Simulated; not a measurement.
# How long does HSE06 take for AgGaTe2?

The system is a crystal of composition AgGaTe2. A run at the HSE06 level (4 atoms, 6×6×2 k mesh) took 1.9 min, on 4 threads of an Arm Neoverse V1.

Cell: 4 atoms, space group P3m1, edges of 4.579, 4.579 and 7.178 Å, angles of 90°, 90° and 120°, 32.58 Å³ per atom. Single points with forces, stress and bands on a path, computed with an electronic-structure code. Settings: no spin polarisation. Each one ran with 4 threads of an Arm Neoverse V1.

| Method | Basis | k mesh | Gap (eV) | Pressure (GPa) | Largest force (eV/Å) | Wall time |
| --- | --- | --- | --- | --- | --- | --- |
| PBE | PAW, 420 eV | 6×6×4 | none | −0.1 | 0.270 | 4.1 s |
| r²SCAN | PAW, 500 eV | 6×6×4 | none | −1.4 | 0.003 | 8.4 s |
| HSE06 | PAW, 420 eV | 6×6×2 | none | −1.3 | 0.139 | 1.9 min |

No ratio to PBE is drawn for r²SCAN or HSE06, since the runs differ in settings.

The HSE06 run was launched with `dft run input.yaml --threads 4 --pin off --max-ram 3686MiB --backend cpu --events-out ev --progress --plain --runs-dir out`.

Times are wall-clock times, each measured once on a shared host, where other jobs can slow it. The times of the program are those of a development build of December 2026. Results belong to these settings; their convergence is not shown here.
